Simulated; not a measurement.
Timings for GaH5SO: PBE, CCSD(T) and more

GaH5SO has 8 atoms, and is taken here as neutral and with spin multiplicity 1. A run at the CCSD(T)/def2-TZVPP level (191 basis functions) needed 56 s, on 4 threads of an Intel Xeon at 2.5 GHz. Every run below took under a minute.

Neighbour distances include: Ga–S 2.26 Å, Ga–O 2.18 Å, Ga–H 1.56 to 1.57 Å, S–H 1.34 Å. The geometry need not be a minimum. Single points, run with an electronic-structure code. Each run used 4 threads of an Intel Xeon at 2.5 GHz.

Method     Basis                       Energy (hartree)  Correlation energy (hartree)  HOMO–LUMO gap (eV)  Wall time  Notes
BLYP-D4    def2-TZVPP (191 functions)  −2401.42119       –                             –                   2.3 s
PBE-D4     def2-TZVPP (191 functions)  −2400.81924       –                             –                   2.2 s
B97M-V     def2-TZVPP (191 functions)  −2400.87678       –                             –                   7.0 s
r²SCAN-D4  def2-TZVPP (191 functions)  −2401.29300       –                             –                   4.5 s
HF         STO-3G (37 functions)       −2370.81685       –                             –                   0.36 s
B3LYP-D4   def2-TZVPP (191 functions)  −2401.45014       –                             –                   3.6 s
PBE0-D4    def2-TZVPP (191 functions)  −2400.89516       –                             6.91                4.2 s
ωB97M-V    def2-TZVPP (191 functions)  −2401.20370       –                             –                   9.0 s
PBE-QIDH   def2-TZVPP (191 functions)  −2400.46194       –                             –                   6.0 s      15 frozen orbitals
MP2        def2-QZVPP (366 functions)  −2399.66524       −0.96678                      –                   26 s       15 frozen orbitals
RPA@PBE    def2-TZVPP (191 functions)  −2399.69082       −1.10491                      –                   4.6 s      15 frozen orbitals
CCSD(T)    def2-TZVPP (191 functions)  −2399.38009       −0.73699                      –                   56 s       15 frozen orbitals

On like hardware and at like settings, PBE-QIDH/def2-TZVPP took about 2.8 times as long as PBE-D4/def2-TZVPP, RPA@PBE/def2-TZVPP about 2.1 times and CCSD(T)/def2-TZVPP about 26 times. No ratio to PBE-D4/def2-TZVPP is drawn for MP2/def2-QZVPP, since the runs differ in settings.

The CCSD(T)/def2-TZVPP run was launched with:
    dft run in.yaml --threads 4 --pin off --events-out ev --progress --plain --max-ram 9574MiB

Times are wall-clock times, each measured once on a shared host, where other jobs can slow it. The program was a development build of December 2026, and later builds may differ in speed. Unless noted, its times include a search for a lower state from other starts. The results hold for the settings shown, and need not be converged.
